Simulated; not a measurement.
# Timings for Zn16Ga16N16O16: r²SCAN and HSE06

The system is an interface cell of composition Zn16Ga16N16O16. A run at the HSE06 level (64 atoms, 3×4×1 k mesh) finished in 2.1 min, on one NVIDIA H100 GPU and 4 threads of an AMD EPYC 7R13 (Zen 3). Every run below took under five minutes.

Cell: 64 atoms, edges of 5.262, 3.230 and 44.125 Å, angles of 90°. Single points with forces, populations and analysis of states, computed with an electronic-structure code. Settings: a 3×4×1 k mesh; no spin polarisation. Hardware for each run: one NVIDIA H100 GPU and 4 threads of an AMD EPYC 7R13 (Zen 3).

| Method | Basis | Gap (eV) | Largest force (eV/Å) | Wall time |
| --- | --- | --- | --- | --- |
| r²SCAN | PAW, 500 eV | 1.05 | 0.094 | 7.9 s |
| HSE06 | PAW, 420 eV | 1.85 | 0.155 | 2.1 min |

No ratio is drawn from the two times, since the runs differ in settings.

The HSE06 run was launched with `dft run in.yaml --threads 4 --pin off --max-ram 61750MiB --runs-dir r --events-out ev --progress --plain --backend cuda --devices 0, --max-vram 37GiB`.

Times are wall-clock times, each measured once on a host shared with other jobs, which makes it rough. Other jobs may have used the GPU too. The times of the program are those of a development build of December 2026. Gaps lie between the cell's highest filled and lowest empty level on the k mesh. Results belong to these settings; their convergence is not shown here.
